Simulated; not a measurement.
The cost of calculations on MgO

The system is a periodic cell of composition MgO. A run at the HSE06 level (192 atoms, 1×1×1 k mesh) finished in 2.5 min, on one NVIDIA GB200 GPU and 8 threads of an Arm Neoverse V2. Every run below took under five minutes.

Cell: 192 atoms, space group P6_3mc, edges of 13.208, 17.157 and 10.050 Å, angles of 90°, 11.86 Å³ per atom. Single points with forces, populations and analysis of states, run with an electronic-structure code. Settings: a 1×1×1 k mesh; no spin polarisation. Hardware for each run: one NVIDIA GB200 GPU and 8 threads of an Arm Neoverse V2.

Method  Basis        Gap (eV)  Largest force (eV/Å)  Wall time
r²SCAN  PAW, 500 eV  4.16      0.015                 7.5 s
HSE06   PAW, 420 eV  5.10      0.021                 2.5 min

No cost ratio is given, since the runs differ in settings.

The HSE06 run was launched with:
    dft run in.yaml --threads 8 --pin off --max-ram 118750MiB --runs-dir r --events-out ev --progress --plain --backend cuda --devices 0, --max-vram 170GiB

Each time is the wall time of a single run on a host shared with other jobs, which makes it rough. Other jobs may have used the GPU too. The program was a development build of December 2026, and later builds may differ in speed. Gaps are read on the k mesh, which can miss the band edges. The results hold for the settings shown, and need not be converged.
